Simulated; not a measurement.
The cost of calculations on SiH2O2F

SiH2O2F has 6 atoms, and is taken here with a charge of +1 and with spin multiplicity 1. A run at the RPA@PBE/def2-TZVP level (142 basis functions) took 1.7 s, on 1 thread of an AMD EPYC 9R45 (Zen 5).

Neighbour distances: Si–F 1.56 Å, Si–O 1.57 Å, O–H 0.97 Å. Single points, run with an electronic-structure code. Settings: def2-TZVP (142 functions). Each one ran with 1 thread of an AMD EPYC 9R45 (Zen 5).

Method   Energy (hartree)  Correlation energy (hartree)  Wall time  Notes
PBE      −540.55448        –                             0.76 s
SVWN5    −538.10610        –                             0.44 s
r²SCAN   −540.81913        –                             1.3 s
HF       −539.26385        –                             0.44 s
B3LYP    −540.97379        –                             0.88 s
PBE0-D4  −540.57945        –                             0.90 s
ωB97M-V  −540.87678        –                             3.3 s
B2PLYP   −540.69486        –                             1.8 s      8 frozen orbitals
MP2      −540.07472        −0.81087                      1.0 s      8 frozen orbitals
RPA@PBE  −540.43673        −1.22597                      1.7 s      8 frozen orbitals

At the same numerical settings on the same kind of machine, B2PLYP took about 1.3 times as long as r²SCAN, MP2 about 0.76 times and RPA@PBE about 1.3 times. A ratio under one can come from fewer iterations or a quieter host. No ratio to r²SCAN is drawn for B3LYP or PBE0-D4, because of a very short run.

The RPA@PBE run was launched with:
    dft run job.yaml --threads 1 --pin off --max-ram 3480MiB --events-out events.jsonl --progress --plain --runs-dir runs

Times are wall-clock times, each measured once on a shared host, where other jobs can slow it. The program was a development build of December 2026, and later builds may differ in speed. Unless noted, its times include a search for a lower state from other starts. Results belong to these settings; their convergence is not shown here.
